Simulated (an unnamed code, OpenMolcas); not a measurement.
# C5H10: X3LYP and PBE0

C5H10 has 15 atoms, and is taken here with a charge of −1 and with spin multiplicity 2. A run at the PBE0/def2-SVPD level (180 basis functions) finished in 4.2 s in the unnamed code, on 2 threads of an Intel Xeon Platinum 8488C (Sapphire Rapids).

Neighbour distances: C–C 1.54 to 1.56 Å, C–H 1.10 Å. Single point, computed with the unnamed code. Settings: def2-SVPD (180 functions); unrestricted; no search from other starts. PBE0 took 4.2 s on 2 threads of an Intel Xeon Platinum 8488C (Sapphire Rapids). Result: energy −196.11311 hartree.

Another geometry was used too. Neighbour distances: C–C 1.53 to 1.54 Å, C–H 1.09 Å. Single point, run with OpenMolcas 26.06. Settings: def2-SVPD (180 functions); unrestricted; RICD fitting. X3LYP result: energy −196.25015 hartree.

The highest filled level lies above zero in at least one run, where the extra charge is then held only by the finite basis.

The PBE0 run was launched with `dft run input.yaml --threads 2 --pin off --max-ram 4350MiB --events-out events.jsonl --progress --plain --runs-dir runs`.

Each time is the wall time of a single run on a host shared with other jobs, which makes it rough. The times of the unnamed code are those of a development build of December 2026. Results belong to these settings; their convergence is not shown here.
